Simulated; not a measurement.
# How long does CCSD(T) take for CH3BClIn?

CH3BClIn (SMILES ClB[CH2][In]) has 7 atoms, and is taken here as neutral and with spin multiplicity 1. A run at the CCSD(T)/def2-SVP level (87 basis functions) finished in 8.7 s, on 1 thread of an Arm Neoverse V1.

Neighbour distances include: In–C 2.52 Å, B–Cl 1.85 Å, B–C 1.48 Å, C–H 1.10 Å. Single points, computed with an electronic-structure code. Settings: core potential. Each run used 1 thread of an Arm Neoverse V1.

| Method | Basis | Energy (hartree) | Correlation energy (hartree) | HOMO–LUMO gap (eV) | Dipole (D) | Wall time | Notes |
| --- | --- | --- | --- | --- | --- | --- | --- |
| PBE0 | def2-TZVPD (203 functions) | −714.95145 | – | 4.21 | 3.37 | 13 s | also forces |
| MP2 | def2-TZVPP (196 functions) | −713.83684 | −0.74006 | – | – | 7.8 s | 11 frozen orbitals |
| CCSD(T) | def2-SVP (87 functions) | −713.35631 | −0.48988 | – | – | 8.7 s | 11 frozen orbitals |

No ratio to PBE0/def2-TZVPD is drawn for MP2/def2-TZVPP or CCSD(T)/def2-SVP, since the runs differ in settings.

The CCSD(T)/def2-SVP run was launched with `dft run input.yaml --threads 1 --pin off --max-ram 2610MiB --events-out events.jsonl --progress --plain --runs-dir runs`.

Each time is the wall time of a single run on a host shared with other jobs, which makes it rough. The program was a development build of December 2026, and later builds may differ in speed. Unless noted, its times include a search for a lower state from other starts. The results hold for the settings shown, and need not be converged.
